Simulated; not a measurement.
# How long does r²SCAN take for Cs3As?

The system is a crystal of composition Cs3As. A run at the r²SCAN level (8 atoms, 6×6×4 k mesh) needed 2.3 min, on 1 thread of an Intel Xeon Platinum 8259CL (Cascade Lake). Every run below took under ten minutes.

Cell: 8 atoms, space group Cmcm, edges of 7.133, 7.133 and 11.396 Å, angles of 90°, 90° and 132.1°, 53.81 Å³ per atom. Single points with forces and stress, computed with an electronic-structure code. Settings: a 6×6×4 k mesh; no spin polarisation. Hardware for each run: 1 thread of an Intel Xeon Platinum 8259CL (Cascade Lake).

| Method | Basis | Gap (eV) | Pressure (GPa) | Largest force (eV/Å) | Wall time | Notes |
| --- | --- | --- | --- | --- | --- | --- |
| PBE | PAW, 420 eV | none | 0.0 | 0.003 | 5.3 min | also bands on a path, DOS, Bader charges and populations |
| r²SCAN | PAW, 500 eV | none | −0.4 | 0.027 | 2.3 min |  |

No ratio is drawn from the two times, since the runs differ in settings.

The r²SCAN run was launched with `dft run input.yaml --threads 1 --pin off --max-ram 2560MiB --backend cpu --events-out ev --progress --plain --runs-dir out`.

Times are wall-clock times, each measured once on a shared host, where other jobs can slow it. The times of the program are those of a development build of December 2026. Results belong to these settings; their convergence is not shown here.
